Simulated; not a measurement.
# The cost of calculations on InSi19H30

InSi19H30 has 50 atoms, and is taken here with a charge of −1 and with spin multiplicity 1. A run at the PBE0-D4/def2-SVP level (518 basis functions) took 9.5 s, on one NVIDIA H100 GPU and 2 threads of an AMD EPYC 7R13 (Zen 3). Every run below took under a minute.

Neighbour distances: In–Si 2.57 to 2.67 Å, Si–Si 2.34 to 2.37 Å, Si–H 1.50 to 1.51 Å. Single points, run with an electronic-structure code. Settings: def2-SVP (518 functions); no search from other starts; density fitting; core potential. Hardware for each run: one NVIDIA H100 GPU and 2 threads of an AMD EPYC 7R13 (Zen 3).
- PBE-D4 (started from an earlier run): 11 s; energy −5704.31542 hartree, HOMO–LUMO gap 2.34 eV
- PBE0-D4: 9.5 s; energy −5704.88994 hartree, HOMO–LUMO gap 3.80 eV
- ωB97M-V (started from an earlier run): 15 s; energy −5706.54913 hartree, HOMO–LUMO gap 7.17 eV

No ratio to PBE-D4 is drawn for PBE0-D4 or ωB97M-V, because of different settings or a start from an earlier run.

The PBE0-D4 run was launched with `dft run in.yaml --threads 2 --pin off --events-out ev --progress --plain --max-ram 32768MiB --backend cuda --devices 0, --max-vram 18GiB`.

Times are wall-clock times, each measured once on a host shared with other jobs, which makes it rough. Other jobs may have used the GPU too. The times of the program are those of a development build of December 2026. Results belong to these settings; their convergence is not shown here.
